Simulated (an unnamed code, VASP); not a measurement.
The cost of calculations on Rh2CdS4

The system is a crystal of composition Rh2CdS4. A relaxation of cell and atoms at the r²SCAN+rVV10 level (7 atoms, 6×6×6 k mesh) finished in 38 min in VASP, with 1 MPI rank on an AMD EPYC (Zen 5).

Starting cell: 7 atoms, space group I4/mmm, edges of 5.275 Å, angles of 105.9°, 105.9° and 116.9°, 15.94 Å³ per atom. Relaxation of cell and atoms, run with VASP 6.6.1. Settings: plane waves to 550 eV with PAW (Cd, Rh_pv, S); a 6×6×6 k mesh; no spin polarisation. r²SCAN+rVV10 took 38 min with 1 MPI rank on an AMD EPYC (Zen 5). Result: relaxed volume 16.53 Å³/atom, no gap.

The time of r²SCAN+rVV10 includes a first relaxation with PBE, which took 7.5 min.

Starting cell: 7 atoms, space group P1, edges of 5.347, 5.331 and 5.351 Å, angles of 105.8°, 106.6° and 117.5°, 16.28 Å³ per atom. Relaxation of cell and atoms, computed with the unnamed code. Settings: plane waves to 420 eV with PAW; a 4×4×4 k mesh; no spin polarisation; PBEsol. Result: relaxed volume 20.48 Å³/atom, no gap.

Each step of the r²SCAN+rVV10 run was launched with:
    mpirun -np 1 vasp_std > vasp.out

Times are wall-clock times, each measured once on a shared host, where other jobs can slow it. The unnamed code was a development build of December 2026. The results hold for the settings shown, and need not be converged.
